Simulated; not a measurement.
# What MP2 and CCSD(T) cost for C2H5BrOSi

C2H5BrOSi (SMILES O=CC[SiH2]Br) has 10 atoms, and is taken here as neutral and with spin multiplicity 3, which need not be its ground state. A run at the CCSD(T)/def2-SVP level (117 basis functions) needed 2.0 min, on 2 threads of an Intel Xeon at 2.7 GHz. Every run below took under five minutes.

Neighbour distances include: Si–Br 2.25 Å, Si–C 1.91 Å, C–O 1.30 Å, C–C 1.53 Å. Single points, computed with an electronic-structure code. Settings: unrestricted. Each run used 2 threads of an Intel Xeon at 2.7 GHz.
- MP2 (def2-TZVPP, 253 functions; 17 frozen orbitals): 44 s; energy −3015.78824 hartree, correlation energy −0.89564 hartree
- CCSD(T) (def2-SVP, 117 functions; 17 frozen orbitals): 2.0 min; energy −3015.09363 hartree, correlation energy −0.79989 hartree

No ratio is drawn from the two times, since the runs differ in settings.

The CCSD(T)/def2-SVP run was launched with `dft run input.yaml --threads 2 --pin off --max-ram 4350MiB --events-out events.jsonl --progress --plain --runs-dir runs`.

Each time is the wall time of a single run on a host shared with other jobs, which makes it rough. The times of the program are those of a development build of December 2026. Unless noted, its times include a search for a lower state from other starts. Results belong to these settings; their convergence is not shown here.
